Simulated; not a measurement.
# CH7AlSi: results and run times by method

CH7AlSi has 10 atoms, and is taken here as neutral and with spin multiplicity 1. A run at the CCSD(T)/def2-TZVPP level (213 basis functions) finished in 51 s, on 2 threads of an Arm Neoverse V2. Every run below took under a minute.

Neighbour distances include: Al–Si 2.70 Å, Si–C 1.85 Å, Al–C 1.97 Å, Si–H 1.48 to 1.54 Å. Single points, run with an electronic-structure code. Settings: def2-TZVPP (213 functions). Hardware for each run: 2 threads of an Arm Neoverse V2.

| Method | Energy (hartree) | Correlation energy (hartree) | HOMO–LUMO gap (eV) | Wall time | Notes |
| --- | --- | --- | --- | --- | --- |
| PBE-D4 | −573.89845 | – | – | 2.5 s |  |
| r²SCAN-D4 | −574.17092 | – | – | 5.5 s |  |
| B3LYP-D4 | −574.31691 | – | – | 3.0 s |  |
| PBE0-D4 | −573.96422 | – | 7.01 | 3.3 s |  |
| ωB97M-V | −574.17294 | – | – | 11 s |  |
| CCSD(T) | −573.27376 | −0.46332 | – | 51 s | 11 frozen orbitals |

With matching settings and hardware, r²SCAN-D4 took about 2.2 times as long as PBE-D4, ωB97M-V about 4.3 times and CCSD(T) about 21 times.

The CCSD(T) run was launched with `dft run in.yaml --threads 2 --pin off --events-out ev --progress --plain --max-ram 4352MiB`.

Times are wall-clock times, each measured once on a shared host, where other jobs can slow it. The program was a development build of December 2026, and later builds may differ in speed. Unless noted, its times include a search for a lower state from other starts. The results hold for the settings shown, and need not be converged.
